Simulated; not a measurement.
# AlH12O6: results and run times by method

AlH12O6 has 19 atoms, and is taken here with a charge of +2 and with spin multiplicity 2. A run at the PBE0-D4/def2-TZVP level (295 basis functions) needed 22 s, on 4 threads of an Intel Xeon Platinum 8259CL (Cascade Lake). Every run below took under a minute.

Neighbour distances: Al–O 1.93 Å, O–H 0.98 Å. Single points, computed with an electronic-structure code. Settings: def2-TZVP (295 functions); unrestricted; no search from other starts. Hardware for each run: 4 threads of an Intel Xeon Platinum 8259CL (Cascade Lake).

| Method | Energy (hartree) | Wall time | Notes |
| --- | --- | --- | --- |
| PBE-D4 | −700.11178 | 11 s | started from an earlier run |
| PBE0-D4 | −700.13167 | 22 s |  |
| ωB97M-V | −700.53971 | 43 s | started from an earlier run |

No ratio to PBE-D4 is drawn for PBE0-D4 or ωB97M-V, because of different settings or a start from an earlier run.

The PBE0-D4 run was launched with `dft run in.yaml --threads 4 --pin off --events-out ev --progress --plain --max-ram 8704MiB`.

Times are wall-clock times, each measured once on a shared host, where other jobs can slow it. The program was a development build of December 2026, and later builds may differ in speed. Results belong to these settings; their convergence is not shown here.
